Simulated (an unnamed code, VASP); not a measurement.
# Sn8O16F at 4 levels of theory: results, times and hardware

The system is a supercell of composition Sn8O16F with a charge of −1 per cell. A run at the HSE06 level (25 atoms, 1×1×1 shifted k mesh) needed 6.2 s in the unnamed code, on one NVIDIA H100 GPU and 2 threads of an AMD EPYC 7R13 (Zen 3).

Cell: 25 atoms, edges of 6.827, 6.827 and 6.476 Å, angles of 90°, 12.07 Å³ per atom. Single points with forces, run with the unnamed code. Settings: no spin polarisation. Each run used one NVIDIA H100 GPU and 2 threads of an AMD EPYC 7R13 (Zen 3).

| Method | Basis | k mesh | Gap (eV) | Largest force (eV/Å) | Wall time |
| --- | --- | --- | --- | --- | --- |
| LDA | PAW (an earlier set), 420 eV | 1×1×1 shifted | 2.34 | 0.256 | 2.2 s |
| PBE | PAW (an earlier set), 420 eV | 2×2×2 shifted | 2.44 | 0.038 | 2.1 s |
| r²SCAN | PAW (an earlier set), 500 eV | 1×1×1 shifted | 3.04 | 0.330 | 1.9 s |
| HSE06 | PAW (an earlier set), 420 eV | 1×1×1 shifted | 4.20 | 0.515 | 6.2 s |

No ratio to PBE is drawn for r²SCAN or HSE06, since the runs differ in settings. The gap is 1.86 eV wider with HSE06 than with LDA.

The cell is the same as above. Single points with forces and stress, run with VASP 6.6.1. Settings: plane waves to 520 eV with PAW (F, O, Sn_d); a 1×1×1 shifted k mesh; no spin polarisation.

| Method | Largest force (eV/Å) | Hardware | Notes |
| --- | --- | --- | --- |
| PBE | 0.063 | 1 MPI rank, Intel Xeon Platinum 8488C (Sapphire Rapids) | also fields on a grid |
| r²SCAN | 0.307 | 1 MPI rank, Intel Xeon 6975P-C (Granite Rapids) |  |
| HSE06 | 0.480 | 1 MPI rank, AMD EPYC 9R45 (Zen 5) | PRECFOCK = Fast; symmetry off |

Each step of the HSE06 (VASP) run was launched with `mpirun -np 1 vasp_std > vasp.out`.

Times are wall-clock times, each measured once on a shared host, where other jobs can slow it. Other jobs may have used the GPU too. The times of the unnamed code are those of a development build of December 2026. Gaps lie between the cell's highest filled and lowest empty level on the k mesh. The 1×1×1 mesh is coarse, and a denser one would cost more. Results belong to these settings; their convergence is not shown here.
